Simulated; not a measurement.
# CH3SiSn at 4 levels of theory: results, times and hardware

CH3SiSn (SMILES C[Si]#[Sn+]) has 6 atoms, and is taken here with a charge of +1 and with spin multiplicity 1. A run at the CCSD(T)/def2-TZVPP level (165 basis functions) finished in 86 s, on 2 threads of an Arm Neoverse V2.

Neighbour distances: Sn–Si 2.48 Å, Si–C 1.90 Å, C–H 1.09 Å. Single points, computed with an electronic-structure code. Each one ran with 2 threads of an Arm Neoverse V2.

| Method | Basis | Energy (hartree) | Wall time | Notes |
| --- | --- | --- | --- | --- |
| r²SCAN-D4 | def2-SVP (73 functions) | −543.26699 | 5.7 s | no search from other starts; core potential |
| HF | STO-3G (44 functions) | −6287.77325 | 1.4 s |  |

No cost ratio is given, since the runs differ in settings.

Another geometry was used too. Neighbour distances: Sn–Si 2.62 Å, Si–C 1.85 Å, C–H 1.09 to 1.10 Å. Single point, run with an electronic-structure code. Settings: def2-TZVPP (165 functions); core potential. CCSD(T) (10 frozen orbitals) took 86 s on 2 threads of an Arm Neoverse V2. Result: energy −542.21670 hartree, correlation energy −0.60029 hartree.

Another geometry was used too. Neighbour distances: Sn–Si 2.38 Å, Si–C 1.89 Å, C–H 1.10 Å. Single point, run with an electronic-structure code. Settings: def2-TZVPD (163 functions); core potential. PBE0 took 26 s on 1 thread of an Intel Xeon Platinum 8259CL (Cascade Lake). Result: energy −543.22488 hartree.

The CCSD(T)/def2-TZVPP run was launched with `dft run input.yaml --threads 2 --pin off --max-ram 4350MiB --events-out events.jsonl --progress --plain --runs-dir runs`.

Each time is the wall time of a single run on a host shared with other jobs, which makes it rough. The program was a development build of December 2026, and later builds may differ in speed. Unless noted, its times include a search for a lower state from other starts. Results belong to these settings; their convergence is not shown here.
